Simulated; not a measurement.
What PBE and CCSD(T) cost for Ga2O3

Ga2O3 has 5 atoms, and is taken here with a charge of −1 and with spin multiplicity 2. A run at the CCSD(T)/def2-SVPD level (145 basis functions) needed 2.2 min, on 4 threads of an Arm Neoverse V2, building on an earlier run.

Neighbour distances: Ga–Ga 2.72 Å, Ga–O 1.87 to 2.06 Å, O–O 1.52 Å. Single points, run with an electronic-structure code. Settings: unrestricted; no search from other starts. Each one ran with 4 threads of an Arm Neoverse V2.

Method      Basis                       Energy (hartree)  Correlation energy (hartree)  Wall time  Notes
PBE-D4      def2-TZVPD (228 functions)  −4074.73593       –                             5.5 s      started from an earlier run; also forces
r²SCAN-D4   def2-TZVPD (228 functions)  −4075.40280       –                             11 s       started from an earlier run
HF          STO-3G (51 functions)       −4023.40188       –                             1.9 s
PBE0-D4     def2-TZVPD (228 functions)  −4074.77553       –                             9.0 s      started from an earlier run
r²SCANh-D4  def2-TZVPD (228 functions)  −4075.35739       –                             15 s       started from an earlier run
ωB97X-V     def2-TZVPD (228 functions)  −4075.07067       –                             28 s       started from an earlier run
B2PLYP      def2-TZVPD (228 functions)  −4074.66090       –                             12 s       21 frozen orbitals; started from an earlier run
MP2         def2-TZVPD (228 functions)  −4072.33146       −1.17197                      18 s       21 frozen orbitals; started from an earlier run
CCSD(T)     def2-SVPD (145 functions)   −4071.44423       −1.05000                      2.2 min    21 frozen orbitals; started from an earlier run

No ratio to PBE-D4/def2-TZVPD is drawn for the higher levels, since the runs differ in settings. The highest filled level lies above zero in at least one run, where the extra charge is then held only by the finite basis. ⟨S²⟩ of the unrestricted determinant reaches 1.91, against 0.75 for a pure spin state.

The CCSD(T)/def2-SVPD run was launched with:
    dft run in.yaml --threads 4 --pin off --events-out ev --progress --plain --max-ram 4787MiB

Each time is the wall time of a single run on a shared host, where other jobs can slow it. The times of the program are those of a development build of December 2026. Results belong to these settings; their convergence is not shown here.
